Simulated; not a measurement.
GeSiH3O: results and run times by method

GeSiH3O has 6 atoms, and is taken here as neutral and with spin multiplicity 2. A run at the MP2/def2-SVP level (79 basis functions) needed 3.9 s, on 1 thread of an Intel Xeon Platinum 8259CL (Cascade Lake).

Neighbour distances include: Ge–Si 2.30 Å, Ge–O 1.89 Å, Si–O 1.68 Å, Ge–H 1.54 Å. Single points, run with an electronic-structure code. Settings: def2-SVP (79 functions); unrestricted. Hardware for each run: 1 thread of an Intel Xeon Platinum 8259CL (Cascade Lake).

Method   Energy (hartree)  Correlation energy (hartree)  Wall time  Notes
PBE      −2442.52131       –                             3.3 s
HF       −2440.44177       –                             5.1 s
B3LYP    −2443.12723       –                             6.3 s
ωB97M-V  −2442.89548       –                             25 s
MP2      −2440.93728       −0.49551                      3.9 s      15 frozen orbitals

No ratio to PBE is drawn for B3LYP, ωB97M-V or MP2, because of searches for a lower state.

The MP2 run was launched with:
    dft run input.yaml --threads 1 --pin off --max-ram 3480MiB --events-out events.jsonl --progress --plain --runs-dir runs

Each time is the wall time of a single run on a host shared with other jobs, which makes it rough. The program was a development build of December 2026, and later builds may differ in speed. Unless noted, its times include a search for a lower state from other starts. Results belong to these settings; their convergence is not shown here.
